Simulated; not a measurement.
# How long does CCSD(T) take for C4H5ClF2O?

C4H5ClF2O (SMILES C=C(Cl)OC(C)(F)F) has 13 atoms, and is taken here as neutral and with spin multiplicity 1. A run at the CCSD(T)/def2-SVP level (141 basis functions) took 32 s, on 4 threads of an Arm Neoverse V2.

Neighbour distances include: C–Cl 1.74 Å, C–F 1.36 Å, C–O 1.37 to 1.38 Å, C–C 1.33 to 1.51 Å. Single points, computed with an electronic-structure code. Each one ran with 4 threads of an Arm Neoverse V2.

| Method | Basis | Energy (hartree) | Correlation energy (hartree) | Wall time | Notes |
| --- | --- | --- | --- | --- | --- |
| MP2 | def2-TZVPP (329 functions) | −889.36529 | −1.56964 | 8.4 s | 12 frozen orbitals |
| CCSD(T) | def2-SVP (141 functions) | −888.43145 | −1.30778 | 32 s | 12 frozen orbitals |

No ratio is drawn from the two times, since the runs differ in settings.

Another geometry was used too. Neighbour distances include: C–Cl 1.73 Å, C–F 1.36 Å, C–O 1.36 to 1.38 Å, C–C 1.32 to 1.51 Å. Single point, computed with an electronic-structure code. Settings: def2-SVP (141 functions); no search from other starts. r²SCAN-D4 took 1.8 s on 4 threads of an Arm Neoverse V2. Result: energy −889.81834 hartree.

The CCSD(T)/def2-SVP run was launched with `dft run input.yaml --threads 4 --pin off --max-ram 7830MiB --events-out events.jsonl --progress --plain --runs-dir runs`.

Each time is the wall time of a single run on a shared host, where other jobs can slow it. The program was a development build of December 2026, and later builds may differ in speed. Unless noted, its times include a search for a lower state from other starts. Results belong to these settings; their convergence is not shown here.
